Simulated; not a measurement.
# Timings for NaTlSe2: PBE, HSE06 and more

The system is a crystal of composition NaTlSe2. A run at the HSE06 level (4 atoms, 6×6×2 k mesh) finished in 5.9 min, on 4 threads of an Intel Xeon at 2.5 GHz (Skylake/Cascade Lake). Every run below took under ten minutes.

Cell: 4 atoms, space group P3m1, edges of 4.435, 4.435 and 7.627 Å, angles of 90°, 90° and 120°, 32.49 Å³ per atom. Single points with forces, stress and bands on a path, run with an electronic-structure code. Settings: no spin polarisation. Each one ran with 4 threads of an Intel Xeon at 2.5 GHz (Skylake/Cascade Lake).
- PBE (plane waves to 420 eV with PAW; 6×6×4 mesh): 11 s; no gap, pressure 1.3 GPa, largest force 0.233 eV/Å
- r²SCAN (plane waves to 500 eV with PAW; 6×6×4 mesh): 23 s; no gap, pressure 0.0 GPa, largest force 0.002 eV/Å
- HSE06 (plane waves to 420 eV with PAW; 6×6×2 mesh; also fields on a grid): 5.9 min; gap 0.03 eV, pressure −0.1 GPa, largest force 0.133 eV/Å

No ratio to PBE is drawn for r²SCAN or HSE06, since the runs differ in settings.

The HSE06 run was launched with `dft run input.yaml --threads 4 --pin off --max-ram 4608MiB --backend cpu --events-out ev --progress --plain --runs-dir out`.

Times are wall-clock times, each measured once on a shared host, where other jobs can slow it. The program was a development build of December 2026, and later builds may differ in speed. Gaps are read on the k mesh, which can miss the band edges. Results belong to these settings; their convergence is not shown here.
